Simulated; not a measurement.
CH6ClGa at 12 levels of theory: results, times and hardware

CH6ClGa has 9 atoms, and is taken here as neutral and with spin multiplicity 1. A run at the CCSD(T)/def2-TZVPP level (205 basis functions) finished in 32 s, on 4 threads of a virtual AMD Turin. Every run below took under a minute.

Neighbour distances include: Ga–Cl 2.53 Å, Ga–C 2.10 Å, Ga–H 1.56 Å, Cl–H 1.47 Å. The geometry comes from a search for a transition state. Single points, run with an electronic-structure code. Hardware for each run: 4 threads of a virtual AMD Turin.

Method     Basis                       Energy (hartree)  Correlation energy (hartree)  HOMO–LUMO gap (eV)  Wall time  Notes
BLYP-D4    def2-TZVPP (205 functions)  −2426.81540       –                             –                   1.2 s
PBE-D4     def2-TZVPP (205 functions)  −2426.23348       –                             –                   1.0 s
B97M-V     def2-TZVPP (205 functions)  −2426.28663       –                             –                   3.3 s
r²SCAN-D4  def2-TZVPP (205 functions)  −2426.70803       –                             –                   2.2 s
HF         STO-3G (38 functions)       −2396.27441       –                             –                   0.25 s
B3LYP-D4   def2-TZVPP (205 functions)  −2426.85437       –                             –                   1.6 s
PBE0-D4    def2-TZVPP (205 functions)  −2426.31793       –                             7.76                1.8 s
ωB97M-V    def2-TZVPP (205 functions)  −2426.59977       –                             –                   3.4 s
B2PLYP     def2-TZVPP (205 functions)  −2426.22736       –                             –                   2.6 s      15 frozen orbitals
MP2        def2-QZVPP (396 functions)  −2425.07432       −0.93149                      –                   11 s       15 frozen orbitals
RPA@PBE    def2-TZVPP (205 functions)  −2425.11347       −1.08096                      –                   2.1 s      15 frozen orbitals
CCSD(T)    def2-TZVPP (205 functions)  −2424.80122       −0.71378                      –                   32 s       15 frozen orbitals

With matching settings and hardware, B2PLYP/def2-TZVPP took about 2.6 times as long as PBE-D4/def2-TZVPP, RPA@PBE/def2-TZVPP about 2.1 times and CCSD(T)/def2-TZVPP about 32 times. No ratio to PBE-D4/def2-TZVPP is drawn for MP2/def2-QZVPP, since the runs differ in settings.

The CCSD(T)/def2-TZVPP run was launched with:
    dft run in.yaml --threads 4 --pin off --events-out ev --progress --plain --max-ram 9574MiB

Times are wall-clock times, each measured once on a shared host, where other jobs can slow it. The times of the program are those of a development build of December 2026. Unless noted, its times include a search for a lower state from other starts. Results belong to these settings; their convergence is not shown here.
